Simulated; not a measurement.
CH3AlOS at 8 levels of theory: results, times and hardware

CH3AlOS has 7 atoms, and is taken here with a charge of +1 and with spin multiplicity 2. A run at the CCSD(T)/def2-TZVPP level (188 basis functions) finished in 2.6 min, on 2 threads of an AMD EPYC 9R45 (Zen 5). Every run below took under five minutes.

Neighbour distances include: C–S 1.61 Å, Al–O 1.73 Å, C–O 1.32 Å, Al–H 1.57 to 1.58 Å. Single points, computed with an electronic-structure code. Settings: unrestricted. Hardware for each run: 2 threads of an AMD EPYC 9R45 (Zen 5).

Method     Basis                       Energy (hartree)  Correlation energy (hartree)  Wall time  Notes
PBE-D4     def2-TZVPP (188 functions)  −755.08091        –                             4.0 s
r²SCAN-D4  def2-TZVPP (188 functions)  −755.40190        –                             3.8 s
B3LYP-D4   def2-TZVPP (188 functions)  −755.56566        –                             2.5 s
PBE0-D4    def2-TZVPP (188 functions)  −755.13324        –                             2.4 s
ωB97M-V    def2-TZVPP (188 functions)  −755.43469        –                             7.5 s
B2PLYP     def2-TZVPP (188 functions)  −755.19100        –                             6.0 s      12 frozen orbitals
MP2        def2-QZVPP (344 functions)  −754.39323        −0.63529                      19 s       12 frozen orbitals
CCSD(T)    def2-TZVPP (188 functions)  −754.38932        −0.65546                      2.6 min    12 frozen orbitals

No ratio to PBE-D4/def2-TZVPP is drawn for the higher levels, because of different settings or searches for a lower state.

The CCSD(T)/def2-TZVPP run was launched with:
    dft run in.yaml --threads 2 --pin off --events-out ev --progress --plain --max-ram 4352MiB

Each time is the wall time of a single run on a host shared with other jobs, which makes it rough. The program was a development build of December 2026, and later builds may differ in speed. Unless noted, its times include a search for a lower state from other starts. Results belong to these settings; their convergence is not shown here.
